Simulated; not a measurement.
# The cost of calculations on C2H3Si2

C2H3Si2 (SMILES C1C2[Si-]=[Si]12) has 7 atoms, and is taken here with a charge of −1 and with spin multiplicity 1. A run at the CCSD(T)/def2-SVPD level (112 basis functions) needed 12 s, on 2 threads of an Intel Xeon at 2.5 GHz (Skylake/Cascade Lake). Every run below took under a minute.

Neighbour distances: Si–Si 2.29 Å, Si–C 1.86 to 2.13 Å, C–C 1.46 Å, C–H 1.09 to 1.10 Å. Single points, computed with an electronic-structure code. Each run used 2 threads of an Intel Xeon at 2.5 GHz (Skylake/Cascade Lake).
- PBE0 (def2-TZVPD, 187 functions; also forces): 9.0 s; energy −656.66149 hartree, HOMO–LUMO gap 3.11 eV
- MP2 (def2-TZVPPD, 221 functions; 12 frozen orbitals): 11 s; energy −655.87123 hartree, correlation energy −0.57683 hartree
- CCSD(T) (def2-SVPD, 112 functions; 12 frozen orbitals): 12 s; energy −655.56575 hartree, correlation energy −0.55284 hartree

No ratio to PBE0/def2-TZVPD is drawn for MP2/def2-TZVPPD or CCSD(T)/def2-SVPD, since the runs differ in settings.

Another geometry was used too. Neighbour distances: Si–Si 2.23 Å, Si–C 1.83 to 2.29 Å, C–C 1.47 Å, C–H 1.11 Å. Single point, computed with an electronic-structure code. Settings: def2-SVPD (112 functions); no search from other starts. r²SCAN-D4 took 3.0 s on 2 threads of an Intel Xeon at 2.5 GHz (Skylake/Cascade Lake). Result: energy −656.60953 hartree, HOMO–LUMO gap 2.25 eV.

The highest filled level lies above zero in at least one run, where the extra charge is then held only by the finite basis.

The CCSD(T)/def2-SVPD run was launched with `dft run input.yaml --threads 2 --pin off --max-ram 4350MiB --events-out events.jsonl --progress --plain --runs-dir runs`.

Each time is the wall time of a single run on a shared host, where other jobs can slow it. The program was a development build of December 2026, and later builds may differ in speed. Unless noted, its times include a search for a lower state from other starts. The results hold for the settings shown, and need not be converged.
